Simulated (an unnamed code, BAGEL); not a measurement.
# Timings for AlSiH3F2: HF and PBE0

AlSiH3F2 has 7 atoms, and is taken here with a charge of +1 and with spin multiplicity 2. A run at the PBE0/def2-TZVPD level (193 basis functions) finished in 13 s in the unnamed code, on 1 thread of an AMD EPYC 7R43 (Zen 3). Every run below took under a minute.

Neighbour distances: Al–Si 2.43 Å, Al–F 1.66 Å, Si–H 1.49 Å. Single point, run with the unnamed code. Settings: def2-TZVPD (193 functions); unrestricted. PBE0 took 13 s on 1 thread of an AMD EPYC 7R43 (Zen 3). Result: energy −732.83825 hartree.

Another geometry was used too. Neighbour distances: Al–Si 2.43 Å, Al–F 1.64 Å, Si–H 1.49 Å. Single point, computed with BAGEL 1.2.2. Settings: cc-pVQZ (318 functions); restricted open-shell; density fitting with qzvpp-jkfit. HF took 16 s on 1 thread of an Arm Neoverse V2. Result: energy −731.38312 hartree.

The PBE0/def2-TZVPD run was launched with `dft run input.yaml --threads 1 --pin off --max-ram 2610MiB --events-out events.jsonl --progress --plain --runs-dir runs`.

Times are wall-clock times, each measured once on a shared host, where other jobs can slow it. The times of the unnamed code are those of a development build of December 2026. Unless noted, its times include a search for a lower state from other starts. The results hold for the settings shown, and need not be converged.
